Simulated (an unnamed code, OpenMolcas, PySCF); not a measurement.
# AlH3Cl at 15 levels of theory: results, times and hardware

AlH3Cl has 5 atoms, and is taken here as neutral and with spin multiplicity 2.

Neighbour distances: Al–Cl 2.10 Å, Al–H 1.61 Å. Single points, run with the unnamed code. Settings: STO-3G (21 functions); unrestricted. Hardware for each run: 1 thread of an Intel Xeon Platinum 8259CL (Cascade Lake).

| Method | Energy (hartree) | Correlation energy (hartree) | Wall time | Notes |
| --- | --- | --- | --- | --- |
| PBE | −696.07912 | – | 9.9 s |  |
| revPBE | −696.30229 | – | 9.9 s |  |
| r²SCAN | −696.40330 | – | 25 s |  |
| HF | −695.25169 | – | 1.2 s |  |
| HSE06 | −696.16527 | – | 13 s |  |
| PBE0 | −696.17853 | – | 10 s |  |
| ωB97M-V | −696.47809 | – | 82 s |  |
| B2PLYP | −696.11316 | – | 11 s | 10 frozen orbitals |
| MP2 | −695.29081 | −0.03912 | 2.0 s | 10 frozen orbitals |
| CCSD(T) | −695.31636 | −0.06467 | 2.0 s | 10 frozen orbitals |
| CCSDT | −695.31702 | −0.06533 | 3.0 s | 10 frozen orbitals |
| CCSDT(Q) | −695.31703 | −0.06534 | 3.6 s | 10 frozen orbitals |
| CCSDTQ | −695.31701 | −0.06533 | 77 s | 10 frozen orbitals |
| full CI | −695.31701 | – | 5.4 s | 10 frozen orbitals |

No ratio to PBE is drawn for the higher levels, because of different settings or searches for a lower state. CCSDTQ lies 0.65 millihartree below CCSD(T). The T1 diagnostic reaches 0.049, so coupled cluster is less dependable here than usual.

The geometry is the same as above. Single points, run with OpenMolcas 26.06. Settings: STO-3G (21 functions). Each run used 1 thread of an Arm Neoverse V2.

| Method | Energy (hartree) | Dipole (D) | Notes |
| --- | --- | --- | --- |
| PBE | −696.07903 | 3.53 | unrestricted |
| r²SCAN | −696.40330 | 3.44 | unrestricted |
| HF | −695.25169 | 4.49 | unrestricted |
| PBE0 | −696.17853 | 2.00 | unrestricted |
| CCSD(T) | −695.32807 | – | 10 frozen orbitals; restricted open-shell |

Another geometry was used too. Neighbour distances: Al–Cl 2.11 Å, Al–H 1.57 to 1.69 Å. Single points, run with PySCF 2.14.0 (with in-house routines). Settings: ma-def2-TZVP (100 functions); unrestricted. Hardware for each run: 1 thread of an Intel Xeon Platinum 8581C (Emerald Rapids).

| Method | Energy (hartree) | Correlation energy (hartree) | Dipole (D) | Notes |
| --- | --- | --- | --- | --- |
| HF | −703.15538 | – | 1.68 | density fitting |
| PBE0-D3(BJ) | −704.15344 | – | 1.59 | density fitting; also fields on a grid |
| MP2 | −703.42887 | −0.27344 | – | 10 frozen orbitals |
| CCSD(T) | −703.47702 | −0.32159 | – | 10 frozen orbitals |

No ratio to HF is drawn for PBE0-D3(BJ), MP2 or CCSD(T), since the runs differ in settings. MP2 gives 85 % of the correlation energy of CCSD(T).

The CCSD(T)/STO-3G (OpenMolcas) run was launched with `pymolcas test.input > test.log`.

Each time is the wall time of a single run on a host shared with other jobs, which makes it rough. The unnamed code was a development build of December 2026, and later builds may differ in speed. Unless noted, its times include a search for a lower state from other starts. Results belong to these settings; their convergence is not shown here.
